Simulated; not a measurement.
# Timings for C3H5AlClN: MP2 and CCSD(T)

C3H5AlClN (SMILES [CH2][C][N][Al]([CH3])[Cl]) has 11 atoms, and is taken here as neutral and with spin multiplicity 3, which need not be its ground state. A run at the CCSD(T)/def2-SVP level (117 basis functions) needed 35 s, on 2 threads of an Intel Xeon Platinum 8375C (Ice Lake).

Neighbour distances include: Al–Cl 2.11 Å, Al–N 1.77 Å, Al–C 1.94 Å, C–N 1.24 Å. Single points, computed with an electronic-structure code. Settings: unrestricted. Hardware for each run: 2 threads of an Intel Xeon Platinum 8375C (Ice Lake).
- MP2 (def2-TZVPP, 278 functions; 14 frozen orbitals): 12 s; energy −873.39684 hartree, correlation energy −0.89697 hartree
- CCSD(T) (def2-SVP, 117 functions; 14 frozen orbitals): 35 s; energy −872.85640 hartree, correlation energy −0.79305 hartree

No ratio is drawn from the two times, since the runs differ in settings.

The CCSD(T)/def2-SVP run was launched with `dft run input.yaml --threads 2 --pin off --max-ram 5220MiB --events-out events.jsonl --progress --plain --runs-dir runs`.

Times are wall-clock times, each measured once on a shared host, where other jobs can slow it. The times of the program are those of a development build of December 2026. Unless noted, its times include a search for a lower state from other starts. The results hold for the settings shown, and need not be converged.
